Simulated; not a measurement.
# CHAlNNa at 2 levels of theory: results, times and hardware

CHAlNNa (SMILES N#[C][Al+][NaH-]) has 5 atoms, and is taken here as neutral and with spin multiplicity 1. A run at the r²SCAN-D4/def2-SVP level (66 basis functions) needed 3.6 s, on 1 thread of an Intel Xeon at 2.5 GHz (Skylake/Cascade Lake). Every run below took under ten seconds.

Neighbour distances: Na–Al 2.71 Å, Al–C 2.01 Å, C–N 1.16 Å, Na–H 1.66 Å. Single points, computed with an electronic-structure code. Each one ran with 1 thread of an Intel Xeon at 2.5 GHz (Skylake/Cascade Lake).

| Method | Basis | Energy (hartree) | Wall time | Notes |
| --- | --- | --- | --- | --- |
| r²SCAN-D4 | def2-SVP (66 functions) | −497.76079 | 3.6 s | no search from other starts |
| HF | STO-3G (29 functions) | −490.43465 | 0.47 s |  |

No ratio is drawn from the two times, since the runs differ in settings.

The r²SCAN-D4/def2-SVP run was launched with `dft run input.yaml --threads 1 --pin off --max-ram 2610MiB --events-out events.jsonl --progress --plain --runs-dir runs`.

Times are wall-clock times, each measured once on a host shared with other jobs, which makes it rough. The times of the program are those of a development build of December 2026. Unless noted, its times include a search for a lower state from other starts. The results hold for the settings shown, and need not be converged.
